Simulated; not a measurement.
# Timings for C8H10: PBE, CCSD(T) and more

C8H10 has 18 atoms, and is taken here with a charge of +1 and with spin multiplicity 2. A run at the CCSD(T)/def2-TZVPP level (388 basis functions) needed 5.0 min, on one NVIDIA H100 GPU and 2 threads of an AMD EPYC 7R13 (Zen 3). Every run below took under ten minutes.

Neighbour distances: C–C 1.39 to 1.50 Å, C–H 1.09 Å. Single points, computed with an electronic-structure code. Settings: unrestricted. Each one ran with one NVIDIA H100 GPU and 2 threads of an AMD EPYC 7R13 (Zen 3).

| Method | Basis | Energy (hartree) | Correlation energy (hartree) | Wall time | Notes |
| --- | --- | --- | --- | --- | --- |
| PBE-D4 | def2-TZVPP (388 functions) | −310.27957 | – | 12 s |  |
| r²SCAN-D4 | def2-TZVPP (388 functions) | −310.50319 | – | 12 s |  |
| B3LYP-D4 | def2-TZVPP (388 functions) | −310.72031 | – | 10 s |  |
| PBE0-D4 | def2-TZVPP (388 functions) | −310.31685 | – | 7.5 s |  |
| ωB97M-V | def2-TZVPP (388 functions) | −310.53493 | – | 15 s |  |
| B2PLYP | def2-TZVPP (388 functions) | −310.39536 | – | 14 s | 8 frozen orbitals |
| MP2 | def2-QZVPP (756 functions) | −309.94761 | −1.31323 | 45 s | 8 frozen orbitals |
| CCSD(T) | def2-TZVPP (388 functions) | −309.98020 | −1.35912 | 5.0 min | 8 frozen orbitals |

No ratio to PBE-D4/def2-TZVPP is drawn for the higher levels, because of different settings or searches for a lower state.

The CCSD(T)/def2-TZVPP run was launched with `dft run in.yaml --threads 2 --pin off --events-out ev --progress --plain --max-ram 32768MiB --backend cuda --devices 0, --max-vram 18GiB`.

Times are wall-clock times, each measured once on a shared host, where other jobs can slow it. Other jobs may have used the GPU too. The program was a development build of December 2026, and later builds may differ in speed. Unless noted, its times include a search for a lower state from other starts. The results hold for the settings shown, and need not be converged.
